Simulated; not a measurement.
# What HF and r²SCAN cost for AlSiNH2F2

AlSiNH2F2 (SMILES N=[Si+][AlH-]([F])[F]) has 7 atoms, and is taken here as neutral and with spin multiplicity 1. A run at the r²SCAN-D4/def2-SVP level (88 basis functions) finished in 4.8 s, on 1 thread of an Intel Xeon at 2.5 GHz (Skylake/Cascade Lake). Every run below took under ten seconds.

Neighbour distances include: Al–Si 2.50 Å, Al–F 1.66 Å, Si–N 1.58 Å, Al–H 1.53 Å. Single points, computed with an electronic-structure code. Each one ran with 1 thread of an Intel Xeon at 2.5 GHz (Skylake/Cascade Lake).

| Method | Basis | Energy (hartree) | Wall time | Notes |
| --- | --- | --- | --- | --- |
| r²SCAN-D4 | def2-SVP (88 functions) | −787.13373 | 4.8 s | no search from other starts |
| HF | STO-3G (35 functions) | −775.59328 | 1.0 s |  |

No ratio is drawn from the two times, since the runs differ in settings.

The r²SCAN-D4/def2-SVP run was launched with `dft run input.yaml --threads 1 --pin off --max-ram 2610MiB --events-out events.jsonl --progress --plain --runs-dir runs`.

Times are wall-clock times, each measured once on a host shared with other jobs, which makes it rough. The times of the program are those of a development build of December 2026. Unless noted, its times include a search for a lower state from other starts. Results belong to these settings; their convergence is not shown here.
